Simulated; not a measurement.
# TcS4 at 3 levels of theory: results, times and hardware

TcS4 has 5 atoms, and is taken here with a charge of −1 and with spin multiplicity 3, which need not be its ground state. A run at the PBE0-D4/def2-TZVPD level (224 basis functions) took 2.1 min, on 2 threads of an Arm Neoverse N1. Every run below took under five minutes.

Neighbour distances: Tc–S 2.12 Å. Single points, computed with an electronic-structure code. Settings: def2-TZVPD (224 functions); unrestricted; no search from other starts; core potential. Each run used 2 threads of an Arm Neoverse N1.

| Method | Energy (hartree) | Wall time | Notes |
| --- | --- | --- | --- |
| PBE-D4 | −1673.24808 | 27 s | started from an earlier run |
| r²SCAN-D4 | −1673.80643 | 2.3 min | started from an earlier run |
| PBE0-D4 | −1673.28057 | 2.1 min |  |

No ratio to PBE-D4 is drawn for r²SCAN-D4 or PBE0-D4, because of different settings or a start from an earlier run.

The PBE0-D4 run was launched with `dft run in.yaml --threads 2 --pin off --events-out ev --progress --plain --max-ram 4352MiB`.

Each time is the wall time of a single run on a shared host, where other jobs can slow it. The times of the program are those of a development build of December 2026. Results belong to these settings; their convergence is not shown here.
